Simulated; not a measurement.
# What PBE and r²SCAN cost for TlGaTe2

The system is a crystal of composition TlGaTe2. A run at the r²SCAN level (8 atoms, 6×6×6 k mesh) took 30 s, on 2 threads of an AMD EPYC 7R13 (Zen 3).

Cell: 8 atoms, space group I4_1/amd, edges of 7.475 Å, angles of 131.1°, 131.1° and 71.6°, 28.99 Å³ per atom. Single points with forces, stress and bands on a path, computed with an electronic-structure code. Settings: a 6×6×6 k mesh; no spin polarisation. Each one ran with 2 threads of an AMD EPYC 7R13 (Zen 3).
- PBE (plane waves to 420 eV with PAW): 23 s; no gap, pressure 1.2 GPa, largest force 0.055 eV/Å
- r²SCAN (plane waves to 500 eV with PAW; also fields on a grid): 30 s; no gap, pressure 0.0 GPa, largest force 0.002 eV/Å

No ratio is drawn from the two times, since the runs differ in settings.

Starting cell: 8 atoms, space group I4_1/amd, edges of 7.554 Å, angles of 131.3°, 131.3° and 71.4°, 29.79 Å³ per atom. Relaxation of cell and atoms, run with an electronic-structure code. Settings: plane waves to 500 eV with PAW; a 6×6×6 k mesh; no spin polarisation. r²SCAN took 1.8 min on 2 threads of an AMD EPYC 7R13 (Zen 3). Result: relaxed volume 28.99 Å³/atom, no gap.

The r²SCAN (single point) run was launched with `dft run input.yaml --threads 2 --pin off --max-ram 20275MiB --backend cpu --events-out ev --progress --plain --runs-dir out`.

Each time is the wall time of a single run on a shared host, where other jobs can slow it. The program was a development build of December 2026, and later builds may differ in speed. The results hold for the settings shown, and need not be converged.
